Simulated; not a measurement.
# What HF and r²SCAN cost for CH5FGeSn

CH5FGeSn (SMILES [CH3][Sn][GeH2][F]) has 9 atoms, and is taken here as neutral and with spin multiplicity 1. A run at the r²SCAN-D4/def2-SVP level (111 basis functions) finished in 2.4 s, on 2 threads of an Arm Neoverse V1. Every run below took under ten seconds.

Neighbour distances include: Sn–Ge 2.70 Å, Sn–C 2.24 Å, Ge–F 1.81 Å, Ge–H 1.54 Å. Single points, run with an electronic-structure code. Each one ran with 2 threads of an Arm Neoverse V1.
- r²SCAN-D4 (def2-SVP, 111 functions; no search from other starts; core potential): 2.4 s; energy −2431.90056 hartree
- HF (STO-3G, 60 functions): 0.58 s; energy −8153.38781 hartree

No cost ratio is given, since the runs differ in settings.

The r²SCAN-D4/def2-SVP run was launched with `dft run input.yaml --threads 2 --pin off --max-ram 4350MiB --events-out events.jsonl --progress --plain --runs-dir runs`.

Times are wall-clock times, each measured once on a host shared with other jobs, which makes it rough. The program was a development build of December 2026, and later builds may differ in speed. Unless noted, its times include a search for a lower state from other starts. Results belong to these settings; their convergence is not shown here.
